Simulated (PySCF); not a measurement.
# Timings for CNRa: BLYP, B3LYP and more

CNRa has 3 atoms, and is taken here with a charge of +1 and with spin multiplicity 1. A run at the B3LYP level (68 basis functions) finished in 1.5 s in PySCF, on 2 threads of an Intel Xeon Platinum 8375C (Ice Lake), building on an earlier run.

Neighbour distances: Ra–N 2.47 Å, Ra–C 3.67 Å, C–N 1.20 Å. Single points with forces, run with PySCF 2.14.0. Settings: Ra CRENBL with ECP78, N def2-SVP, C def2-SVP (68 functions); density fitting; started from an earlier run. Each one ran with 2 threads of an Intel Xeon Platinum 8375C (Ice Lake).
- BLYP: 1.6 s; energy −116.60562 hartree, HOMO–LUMO gap 1.97 eV
- HF: 0.80 s; energy −115.83282 hartree, HOMO–LUMO gap 9.92 eV
- B3LYP: 1.5 s; energy −116.66762 hartree, HOMO–LUMO gap 3.64 eV
- PBE0: 1.5 s; energy −116.55278 hartree, HOMO–LUMO gap 4.21 eV

No ratio to BLYP is drawn for B3LYP or PBE0, because of a start from an earlier run.

The B3LYP run was launched with `OMP_NUM_THREADS=2 python run.py`.

Each time is the wall time of a single run on a host shared with other jobs, which makes it rough. The results hold for the settings shown, and need not be converged.
